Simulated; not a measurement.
# The cost of calculations on C5H5F3Hf

C5H5F3Hf has 14 atoms, and is taken here as neutral and with spin multiplicity 1. A run at the CCSD(T)/def2-SVP level (169 basis functions) needed 2.5 min, on 4 threads of an Arm Neoverse V2, building on an earlier run. Every run below took under five minutes.

Neighbour distances: Hf–F 1.93 Å, Hf–C 2.53 Å, C–C 1.43 Å, C–H 1.10 Å. Single points, computed with an electronic-structure code. Settings: no search from other starts; core potential; started from an earlier run. Each run used 4 threads of an Arm Neoverse V2.

| Method | Basis | Energy (hartree) | Correlation energy (hartree) | HOMO–LUMO gap (eV) | Dipole (D) | Wall time | Notes |
| --- | --- | --- | --- | --- | --- | --- | --- |
| PBE-D4 | def2-TZVP (318 functions) | −541.08839 | – | 5.14 | 3.16 | 6.5 s | also forces |
| r²SCAN-D4 | def2-TZVP (318 functions) | −541.38777 | – | 5.53 | – | 12 s |  |
| CAM-B3LYP-D4 | def2-TZVP (318 functions) | −541.37902 | – | 9.46 | – | 11 s |  |
| PBE0-D4 | def2-TZVP (318 functions) | −541.06752 | – | 7.14 | – | 9.5 s |  |
| r²SCAN0-D4 | def2-TZVP (318 functions) | −541.27767 | – | 7.39 | – | 14 s |  |
| B2PLYP | def2-TZVP (318 functions) | −541.14624 | – | – | – | 18 s | 8 frozen orbitals |
| MP2 | def2-TZVP (318 functions) | −540.38045 | −1.84771 | – | – | 12 s | 8 frozen orbitals |
| RPA@PBE | def2-TZVP (318 functions) | −541.19883 | −2.78151 | – | – | 22 s | 8 frozen orbitals |
| CCSD(T) | def2-SVP (169 functions) | −539.46856 | −1.53468 | – | – | 2.5 min | 8 frozen orbitals |

No ratio to PBE-D4/def2-TZVP is drawn for the higher levels, since the runs differ in settings.

The CCSD(T)/def2-SVP run was launched with `dft run in.yaml --threads 4 --pin off --events-out ev --progress --plain --max-ram 4787MiB`.

Each time is the wall time of a single run on a host shared with other jobs, which makes it rough. The times of the program are those of a development build of December 2026. Results belong to these settings; their convergence is not shown here.
